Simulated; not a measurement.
# Zr32O65 at 3 levels of theory: results, times and hardware

The system is a supercell of composition Zr32O65 with a charge of +1 per cell. A run at the HSE06 level (97 atoms, 1×1×1 shifted k mesh) finished in 1.9 min, on one NVIDIA GB300 GPU and 8 threads of an Arm Neoverse V2. Every run below took under five minutes.

Cell: 97 atoms, edges of 10.241, 10.241 and 10.568 Å, angles of 90°, 11.43 Å³ per atom. Single points with forces, computed with an electronic-structure code. Settings: a 1×1×1 k mesh; spin-polarised; total moment held. Each one ran with 8 threads of an Intel Xeon 6975P-C (Granite Rapids).

| Method | Basis | Gap (eV) | Largest force (eV/Å) | Net moment (μB) | Wall time | Notes |
| --- | --- | --- | --- | --- | --- | --- |
| PBE | PAW (an earlier set), 420 eV | 0.15 | 0.028 | 1.00 | 4.9 s | started from an earlier run |
| r²SCAN | PAW (an earlier set), 500 eV | 0.28 | 0.622 | 1.00 | 25 s |  |

No ratio is drawn from the two times, since the runs differ in settings.

Another structure of this composition: 97 atoms, edges of 10.256, 10.423 and 10.590 Å, angles of 90°, 99.6° and 90°, 11.51 Å³ per atom. Single point with forces, populations and analysis of states, computed with an electronic-structure code. Settings: plane waves to 420 eV with PAW; a 1×1×1 shifted k mesh; spin-polarised; symmetry off. HSE06 took 1.9 min on one NVIDIA GB300 GPU and 8 threads of an Arm Neoverse V2. Result: gap 2.34 eV, largest force 1.053 eV/Å, net moment 1.00 μB.

The forces show that the atoms are well away from equilibrium.

The HSE06 run was launched with `dft run in.yaml --threads 8 --pin off --max-ram 118750MiB --runs-dir r --events-out ev --progress --plain --backend cuda --devices 0,`.

Times are wall-clock times, each measured once on a host shared with other jobs, which makes it rough. Other jobs may have used the GPU too. The program was a development build of December 2026, and later builds may differ in speed. With spin, its times can include a search for a lower state. Gaps lie between the cell's highest filled and lowest empty level on the k mesh. Results belong to these settings; their convergence is not shown here.
